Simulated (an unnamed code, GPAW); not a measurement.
# The cost of calculations on Mo3Si6

The system is a slab of composition Mo3Si6. A run at the r²SCAN level (9 atoms, 8×8×1 k mesh) needed 3.8 min in GPAW, on 1 thread of an Arm Neoverse V2.

Cell: 9 atoms, edges of 3.200, 3.200 and 25.487 Å, angles of 90°. Single points with forces, run with GPAW 26.7.0. Settings: plane waves to 450 eV with PAW; an 8×8×1 k mesh; no spin polarisation. Each one ran with 1 thread of an Arm Neoverse V2.

| Method | Gap (eV) | Largest force (eV/Å) | Wall time |
| --- | --- | --- | --- |
| PBE | none | 0.614 | 97 s |
| r²SCAN | none | 0.891 | 3.8 min |

At the same numerical settings on the same kind of machine, r²SCAN took about 2.4 times as long as PBE. The forces show that the atoms are well away from equilibrium.

Another structure of this composition, at the start: 9 atoms, edges of 3.199, 7.833 and 17.199 Å, angles of 90°. Relaxation of the atoms, run with the unnamed code. Further output: fields on a grid. Settings: plane waves to 500 eV with PAW (an earlier set); a 12×6×1 k mesh; no spin polarisation; r²SCAN. Result: no gap.

The r²SCAN (GPAW) run was launched with `OMP_NUM_THREADS=1 python run.py`.

Each time is the wall time of a single run on a shared host, where other jobs can slow it. The unnamed code was a development build of December 2026. Results belong to these settings; their convergence is not shown here.
